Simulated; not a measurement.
# How long does r²SCAN take for Pt2Ga?

The system is a crystal of composition Pt2Ga. A run at the r²SCAN level (3 atoms, 18×18×18 k mesh) finished in 58 s, on 1 thread of an Intel Xeon at 2.7 GHz. Every run below took under a minute.

Starting cell: 3 atoms, space group I4/mmm, edges of 4.133 Å, angles of 122°, 122° and 86.5°, 16.10 Å³ per atom. Relaxation of cell and atoms, run with an electronic-structure code. Settings: plane waves to 420 eV with PAW; a 7×7×7 k mesh; no spin polarisation. PBE took 18 s on 1 thread of an Intel Xeon at 2.7 GHz. Result: relaxed volume 16.96 Å³/atom, no gap.

Another cell: 3 atoms, space group I4/mmm, edges of 5.807 Å, angles of 151.1°, 151.1° and 41.4°, 15.23 Å³ per atom. Single point with forces and stress, computed with an electronic-structure code. Settings: plane waves to 500 eV with PAW; an 18×18×18 k mesh; no spin polarisation. r²SCAN took 58 s on 1 thread of an Intel Xeon at 2.7 GHz. Result: no gap, pressure −5.8 GPa, largest force 0.158 eV/Å.

The r²SCAN run was launched with `dft run input.yaml --threads 1 --pin off --max-ram 2560MiB --backend cpu --events-out ev --progress --plain --runs-dir out`.

Each time is the wall time of a single run on a host shared with other jobs, which makes it rough. The times of the program are those of a development build of December 2026. The results hold for the settings shown, and need not be converged.
